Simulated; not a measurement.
How long does r²SCAN take for C4H6F8O3Ru?

C4H6F8O3Ru (SMILES [OH2]->[Ru]1(<-[OH2])(<-[OH2])[C](F)(F)C(F)(F)C(F)(F)[C]1(F)F) has 22 atoms, and is taken here as neutral and with spin multiplicity 3, which need not be its ground state. A run at the r²SCAN-D4/def2-SVP level (271 basis functions) finished in 5.7 s, on 8 threads of an Intel Xeon 6975P-C (Granite Rapids). Every run below took under a minute.

Neighbour distances include: Ru–O 2.30 to 2.55 Å, Ru–C 2.00 Å, C–F 1.34 to 1.39 Å, C–C 1.53 to 1.55 Å. Single points, computed with an electronic-structure code. Settings: unrestricted. Each run used 8 threads of an Intel Xeon 6975P-C (Granite Rapids).

Method     Basis                     Energy (hartree)  Wall time  Notes
r²SCAN-D4  def2-SVP (271 functions)  −1273.96428       5.7 s      no search from other starts; core potential
HF         STO-3G (108 functions)    −5556.65980       20 s

No cost ratio is given, since the runs differ in settings.

The r²SCAN-D4/def2-SVP run was launched with:
    dft run input.yaml --threads 8 --pin off --max-ram 27840MiB --events-out events.jsonl --progress --plain --runs-dir runs

Each time is the wall time of a single run on a shared host, where other jobs can slow it. The times of the program are those of a development build of December 2026. Unless noted, its times include a search for a lower state from other starts. Results belong to these settings; their convergence is not shown here.
